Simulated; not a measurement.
# The cost of calculations on Cu5Se5

Cu5Se5 has 10 atoms, and is taken here with a charge of −1 and with spin multiplicity 1. A run at the PBE0-D4/def2-SVP level (315 basis functions) needed 42 s, on 6 threads of an Arm Neoverse V1, building on an earlier run. Every run below took under a minute.

Neighbour distances: Se–Se 2.49 to 2.58 Å, Cu–Se 2.28 to 2.37 Å, Cu–Cu 2.40 to 3.28 Å. Single points, run with an electronic-structure code. Settings: no search from other starts. Hardware for each run: 6 threads of an Arm Neoverse V1.
- PBE-D4 (def2-SVP, 315 functions; started from an earlier run): 12 s; energy −20205.35143 hartree, HOMO–LUMO gap 0.97 eV
- r²SCAN-D4 (def2-SVP, 315 functions; started from an earlier run): 28 s; energy −20208.29200 hartree, HOMO–LUMO gap 1.16 eV
- HF (6-31G, 270 functions): 21 s; energy −20190.98855 hartree, HOMO–LUMO gap 7.80 eV
- B3LYP-D4 (6-31G, 270 functions): 28 s; energy −20207.99874 hartree, HOMO–LUMO gap 2.19 eV
- PBE0-D4 (def2-SVP, 315 functions; started from an earlier run; also forces): 42 s; energy −20205.71529 hartree, HOMO–LUMO gap 2.68 eV

With matching settings and hardware, B3LYP-D4/6-31G took about 1.3 times as long as HF/6-31G. No ratio to HF/6-31G is drawn for PBE0-D4/def2-SVP, since the runs differ in settings.

The PBE0-D4/def2-SVP run was launched with `dft run in.yaml --threads 6 --pin off --events-out ev --progress --plain --max-ram 7833MiB`.

Times are wall-clock times, each measured once on a shared host, where other jobs can slow it. The times of the program are those of a development build of December 2026. Results belong to these settings; their convergence is not shown here.
